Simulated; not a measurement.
# C3H6OSi: results and run times by method

C3H6OSi (SMILES C1=C[SiH2]OC1) has 11 atoms, and is taken here as neutral and with spin multiplicity 1. A run at the CCSD(T)/def2-TZVPP level (250 basis functions) took 1.8 min, on 4 threads of an Arm Neoverse V1.

Neighbour distances include: Si–O 1.66 Å, Si–C 1.85 Å, C–O 1.41 Å, C–C 1.33 to 1.50 Å. Single points, run with an electronic-structure code. Hardware for each run: 4 threads of an Arm Neoverse V1.

| Method | Basis | Energy (hartree) | Correlation energy (hartree) | HOMO–LUMO gap (eV) | Dipole (D) | Wall time | Notes |
| --- | --- | --- | --- | --- | --- | --- | --- |
| LDA | def2-TZVPP (250 functions) | −479.94377 | – | 4.82 | – | 1.2 s |  |
| revPBE-D4 | def2-TZVPP (250 functions) | −482.64724 | – | 5.00 | – | 1.9 s |  |
| B97M-V | def2-TZVPP (250 functions) | −482.65049 | – | 5.54 | – | 8.0 s |  |
| r²SCAN-D4 | def2-TZVPP (250 functions) | −482.60903 | – | 5.43 | 1.78 | 4.5 s | also forces |
| HSE06-D4 | def2-TZVPP (250 functions) | −482.38525 | – | 6.45 | – | 2.9 s |  |
| PBE0-D4 | def2-TZVPP (250 functions) | −482.40271 | – | 7.23 | – | 2.6 s |  |
| r²SCAN0-D4 | def2-TZVPP (250 functions) | −482.58380 | – | 7.51 | – | 4.4 s |  |
| PBE-QIDH | def2-TZVPP (250 functions) | −482.28314 | – | – | – | 5.5 s | 9 frozen orbitals |
| MP2 | def2-QZVPP (478 functions) | −481.91001 | −0.89212 | – | – | 21 s | 9 frozen orbitals |
| RPA@PBE | def2-TZVPP (250 functions) | −482.31413 | −1.37302 | – | – | 4.6 s | 9 frozen orbitals |
| CCSD(T) | def2-TZVPP (250 functions) | −481.90871 | −0.90889 | – | – | 1.8 min | 9 frozen orbitals |

With matching settings and hardware, PBE-QIDH/def2-TZVPP took about 4.4 times as long as LDA/def2-TZVPP, RPA@PBE/def2-TZVPP about 3.7 times and CCSD(T)/def2-TZVPP about 86 times. No ratio to LDA/def2-TZVPP is drawn for r²SCAN-D4/def2-TZVPP or MP2/def2-QZVPP, since the runs differ in settings.

The CCSD(T)/def2-TZVPP run was launched with `dft run in.yaml --threads 4 --pin off --events-out ev --progress --plain --max-ram 10444MiB`.

Times are wall-clock times, each measured once on a shared host, where other jobs can slow it. The times of the program are those of a development build of December 2026. Unless noted, its times include a search for a lower state from other starts. The results hold for the settings shown, and need not be converged.
